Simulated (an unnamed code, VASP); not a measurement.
BeCu2O2 at 2 levels of theory: results, times and hardware

The system is a crystal of composition BeCu2O2. A relaxation of cell and atoms at the r²SCAN+rVV10 level (10 atoms, 12×12×2 k mesh) took 96 min in VASP, with 1 MPI rank on an AMD EPYC (Zen 5).

Starting cell: 10 atoms, space group P6_3/mmc, edges of 2.649, 2.649 and 14.268 Å, angles of 90°, 90° and 120°, 8.67 Å³ per atom. Relaxation of cell and atoms, computed with VASP 6.6.1. Settings: plane waves to 660 eV with PAW (Be, Cu, O); a 12×12×2 k mesh; no spin polarisation. r²SCAN+rVV10 took 96 min with 1 MPI rank on an AMD EPYC (Zen 5). Result: relaxed volume 8.70 Å³/atom, no gap.

The time of r²SCAN+rVV10 includes a first relaxation with PBE, which took 23 min.

Starting cell: 10 atoms, space group P6_3/mmc, edges of 3.337, 3.337 and 14.248 Å, angles of 90°, 90° and 120°, 13.74 Å³ per atom. Relaxation of cell and atoms, run with the unnamed code. Further output: fields on a grid. Settings: plane waves to 420 eV with PAW; a 9×9×2 k mesh; no spin polarisation; PBEsol. Result: relaxed volume 8.67 Å³/atom, no gap.

Each step of the r²SCAN+rVV10 run was launched with:
    mpirun -np 1 vasp_std > vasp.out

Times are wall-clock times, each measured once on a host shared with other jobs, which makes it rough. Results belong to these settings; their convergence is not shown here.
